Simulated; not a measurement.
# The cost of calculations on C4H11N

C4H11N has 16 atoms, and is taken here with a charge of −1 and with spin multiplicity 2. A run at the r²SCAN0/def2-TZVPP level (309 basis functions) needed 24 s, on 4 threads of an Intel Xeon Platinum 8375C (Ice Lake). Every run below took under a minute.

Neighbour distances: C–N 1.46 Å, C–C 1.52 to 1.53 Å, N–H 1.01 Å, C–H 1.09 to 1.10 Å. Single points, computed with an electronic-structure code. Hardware for each run: 4 threads of an Intel Xeon Platinum 8375C (Ice Lake).
- PBEsol-D3(BJ)-ATM (def2-TZVPD, 284 functions; unrestricted; also forces): 26 s; energy −212.62521 hartree
- r²SCAN0 (def2-TZVPP, 309 functions; restricted open-shell): 24 s; energy −213.64259 hartree

No cost ratio is given, since the runs differ in settings.

The r²SCAN0/def2-TZVPP run was launched with `dft run in.yaml --threads 4 --pin off --events-out ev --progress --plain --max-ram 10444MiB`.

Each time is the wall time of a single run on a shared host, where other jobs can slow it. The program was a development build of December 2026, and later builds may differ in speed. Unless noted, its times include a search for a lower state from other starts. Results belong to these settings; their convergence is not shown here.
